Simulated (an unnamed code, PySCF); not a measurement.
# The cost of calculations on C3H8OSi

C3H8OSi (SMILES O[SiH2]C1CC1) has 13 atoms, and is taken here as neutral and with spin multiplicity 1.

Neighbour distances include: Si–O 1.63 Å, Si–C 1.89 Å, C–C 1.49 to 1.50 Å, Si–H 1.46 to 1.47 Å. Single points, run with the unnamed code. Hardware for each run: 2 threads of an Arm Neoverse V1.
- r²SCAN-D4 (def2-SVP, 114 functions; no search from other starts): 2.3 s; energy −483.48012 hartree
- HF (STO-3G, 37 functions): 0.18 s; energy −476.30027 hartree

No ratio is drawn from the two times, since the runs differ in settings.

Neighbour distances include: Si–O 1.63 Å, Si–C 1.89 Å, C–C 1.49 to 1.50 Å, Si–H 1.46 to 1.47 Å. NMR calculation with field gradients, run with PySCF 2.14.0 (with in-house routines). Settings: pcSseg-1 (132 functions); density fitting; PBE0. Result: mean C shielding 185.0 ppm, mean H shielding 30.18 ppm, HOMO–LUMO gap 8.69 eV.

The r²SCAN-D4/def2-SVP run was launched with `dft run input.yaml --threads 2 --pin off --max-ram 4350MiB --events-out events.jsonl --progress --plain --runs-dir runs`.

Times are wall-clock times, each measured once on a shared host, where other jobs can slow it. The times of the unnamed code are those of a development build of December 2026. Unless noted, its times include a search for a lower state from other starts. The results hold for the settings shown, and need not be converged.
